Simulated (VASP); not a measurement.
How long does r²SCAN take for Re2?

The system is a slab of composition Re2. A run at the r²SCAN level (2 atoms, 7×7×1 k mesh) finished in 3.6 min in VASP, with 1 MPI rank on an AMD EPYC 7R13 (Zen 3). Every run below took under five minutes.

Cell: 2 atoms, edges of 2.768, 3.915 and 17.384 Å, angles of 90°. Single point with forces and stress, run with VASP 6.6.1. Settings: plane waves to 520 eV with PAW (Re); a 15×11×1 k mesh; no spin polarisation. PBE took 93 s with 1 MPI rank on an Intel Xeon 6975P-C (Granite Rapids). Result: no gap, largest force 0.091 eV/Å.

A busy host probably lengthened the run of PBE.

Another structure of this composition: 2 atoms, edges of 2.793, 2.793 and 16.281 Å, angles of 90°, 90° and 60°. Single point with forces and stress, computed with VASP 6.6.1. Settings: plane waves to 520 eV with PAW (Re); a 7×7×1 k mesh; no spin polarisation. r²SCAN took 3.6 min with 1 MPI rank on an AMD EPYC 7R13 (Zen 3). Result: no gap, largest force 2.429 eV/Å.

The forces show that the atoms are well away from equilibrium. The time of r²SCAN includes a first step with PBE, which took 25 s.

Each step of the r²SCAN run was launched with:
    mpirun -np 1 vasp_std > vasp.out

Times are wall-clock times, each measured once on a shared host, where other jobs can slow it. The results hold for the settings shown, and need not be converged.
